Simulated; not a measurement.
TiC2N6H12F6: results and run times by method

The system is a periodic cell of composition TiC2N6H12F6. A run at the r²SCAN level (27 atoms, 4×4×4 k mesh) needed 2.9 min, on 1 thread of an Arm Neoverse V1.

Cell: 27 atoms, space group C2/m, edges of 7.417, 7.417 and 6.243 Å, angles of 111°, 111° and 59.7°, 9.99 Å³ per atom. Single points with forces, stress, populations and field gradients, run with an electronic-structure code. Settings: a 4×4×4 k mesh; no spin polarisation. Hardware for each run: 1 thread of an Arm Neoverse V1.

Method  Basis        Gap (eV)  Pressure (GPa)  Largest force (eV/Å)  Wall time  Notes
PBE     PAW, 420 eV  2.80      0.9             0.016                 73 s
r²SCAN  PAW, 500 eV  3.10      −2.3            0.349                 2.9 min    also fields on a grid

No ratio is drawn from the two times, since the runs differ in settings.

The r²SCAN run was launched with:
    dft run input.yaml --threads 1 --pin off --max-ram 3072MiB --backend cpu --events-out ev --progress --plain --runs-dir out

Times are wall-clock times, each measured once on a host shared with other jobs, which makes it rough. The times of the program are those of a development build of December 2026. Gaps are read on the k mesh, which can miss the band edges. Results belong to these settings; their convergence is not shown here.
